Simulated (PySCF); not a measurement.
# C4H4BrNO2 at 2 levels of theory: results, times and hardware

C4H4BrNO2 (SMILES COc1conc1Br) has 12 atoms, and is taken here as neutral and with spin multiplicity 1. A run at the B3LYP/def2-SVP level (150 basis functions) took 8.2 s in PySCF, on 1 thread of an Arm Neoverse V1. Every run below took under a minute.

Neighbour distances include: C–Br 1.86 Å, N–O 1.34 Å, C–O 1.34 to 1.41 Å, C–N 1.30 Å. NMR calculation, computed with PySCF 2.14.0 (with in-house routines). Settings: pcSseg-1 (180 functions); density fitting; continuum solvent, dimethylsulfoxide. WP04 took 21 s on 1 thread of an Arm Neoverse V1. Result: mean C shielding 42.5 ppm, mean H shielding 26.82 ppm, HOMO–LUMO gap 5.31 eV.

The geometry is the same as above. Single point, computed with PySCF 2.14.0 (with in-house routines). Settings: def2-SVP (150 functions); density fitting; continuum solvent, dimethylsulfoxide. B3LYP took 8.2 s on 1 thread of an Arm Neoverse V1. Result: energy −2933.55267 hartree, HOMO–LUMO gap 6.04 eV, dipole 5.38 D.

Each time is the wall time of a single run on a shared host, where other jobs can slow it. The results hold for the settings shown, and need not be converged.
